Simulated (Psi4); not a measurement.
# What M06-L and B3LYP cost for C2H2FO

C2H2FO has 6 atoms, and is taken here as neutral and with spin multiplicity 2. A run at the B3LYP/6-311+G** level (100 basis functions) finished in 46 s in Psi4, on 1 thread of an Intel Xeon Platinum 8259CL (Cascade Lake).

Neighbour distances: C–F 1.41 Å, C–O 1.26 Å, C–C 1.35 Å, C–H 1.08 to 1.12 Å. Single points, run with Psi4 1.11. Settings: 6-311+G** (100 functions); unrestricted. Each run used 1 thread of an Intel Xeon Platinum 8259CL (Cascade Lake).

| Method | Energy (hartree) | Dipole (D) | Wall time | Notes |
| --- | --- | --- | --- | --- |
| M06-L | −252.44009 | 1.70 | 76 s |  |
| B3LYP | −252.48168 | 1.72 | 46 s | also forces |
| PBE0 | −252.20741 | 1.69 | 47 s | also forces |

No ratio to M06-L is drawn for B3LYP or PBE0, since the runs differ in settings.

The B3LYP run was launched with `psi4 --qcschema job.json -n 1 --memory 1600MB`.

Times are wall-clock times, each measured once on a shared host, where other jobs can slow it. The results hold for the settings shown, and need not be converged.
